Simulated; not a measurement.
How long does CCSD(T) take for Si2H4SOF2?

Si2H4SOF2 (SMILES F[SiH](F)O[SiH2]S) has 10 atoms, and is taken here as neutral and with spin multiplicity 1. A run at the CCSD(T)/def2-TZVPP level (275 basis functions) finished in 6.5 min, on 4 threads of an Arm Neoverse V1. Every run below took under ten minutes.

Neighbour distances include: Si–S 2.12 Å, Si–F 1.58 Å, Si–O 1.60 to 1.64 Å, S–H 1.34 Å. Single points, run with an electronic-structure code. Each one ran with 4 threads of an Arm Neoverse V1.

Method     Basis                       Energy (hartree)  Correlation energy (hartree)  HOMO–LUMO gap (eV)  Dipole (D)  Wall time  Notes
PBE-D4     def2-TZVPP (275 functions)  −1254.18027       –                             5.88                1.16        3.5 s      also forces
r²SCAN-D4  def2-TZVPP (275 functions)  −1254.73170       –                             6.56                1.15        7.0 s      also forces
B3LYP-D4   def2-TZVPP (275 functions)  −1254.99948       –                             7.47                1.17        7.5 s      also forces
PBE0-D4    def2-TZVPP (275 functions)  −1254.27359       –                             8.03                –           4.9 s
ωB97X-V    def2-TZVPP (275 functions)  −1254.67918       –                             12.46               –           12 s
B2PLYP     def2-TZVPP (275 functions)  −1254.41134       –                             –                   –           8.5 s      18 frozen orbitals
MP2        def2-QZVPP (501 functions)  −1253.20859       −1.24258                      –                   –           32 s       18 frozen orbitals
CCSD(T)    def2-TZVPP (275 functions)  −1253.14100       −1.21945                      –                   –           6.5 min    18 frozen orbitals

At the same numerical settings on the same kind of machine, r²SCAN-D4/def2-TZVPP took about 2.0 times as long as PBE-D4/def2-TZVPP, and B3LYP-D4/def2-TZVPP about 2.2 times. No ratio to PBE-D4/def2-TZVPP is drawn for the other higher levels, since the runs differ in settings.

The CCSD(T)/def2-TZVPP run was launched with:
    dft run in.yaml --threads 4 --pin off --events-out ev --progress --plain --max-ram 10444MiB

Each time is the wall time of a single run on a host shared with other jobs, which makes it rough. The times of the program are those of a development build of December 2026. Unless noted, its times include a search for a lower state from other starts. The results hold for the settings shown, and need not be converged.
